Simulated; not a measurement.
# CH5Cl3Si2: results and run times by method

CH5Cl3Si2 (SMILES Cl[SiH2]C[SiH](Cl)Cl) has 11 atoms, and is taken here as neutral and with spin multiplicity 3, which need not be its ground state. A run at the ωB97X/STO-3G level (55 basis functions) needed 6.5 s, on 2 threads of an AMD EPYC 7R13 (Zen 3).

Neighbour distances: Si–Cl 2.05 to 2.06 Å, Si–C 1.85 to 1.87 Å, Si–H 1.48 Å, C–H 1.09 to 1.10 Å. Single point, run with an electronic-structure code. Settings: STO-3G (55 functions); unrestricted. ωB97X took 6.5 s on 2 threads of an AMD EPYC 7R13 (Zen 3). Result: energy −1978.34692 hartree.

Another geometry was used too. Neighbour distances: Si–Cl 1.84 to 2.35 Å, Si–C 2.04 Å, Si–H 1.30 to 1.36 Å, C–H 0.78 to 0.95 Å. No bond of normal length joins SiH2Cl, CH2Cl2Si and H, which come within 1.88 Å. The geometry need not be a minimum. Single point with forces, run with an electronic-structure code. Settings: aug-cc-pVDZ (203 functions); restricted open-shell. LDA took 29 s on 2 threads of an AMD EPYC 7R13 (Zen 3). Result: energy −1993.22373 hartree, dipole 3.09 D.

The ωB97X/STO-3G run was launched with `dft run in.yaml --threads 2 --pin off --events-out ev --progress --plain --max-ram 32768MiB --backend cpu`.

Times are wall-clock times, each measured once on a shared host, where other jobs can slow it. The program was a development build of December 2026, and later builds may differ in speed. Unless noted, its times include a search for a lower state from other starts. The results hold for the settings shown, and need not be converged.
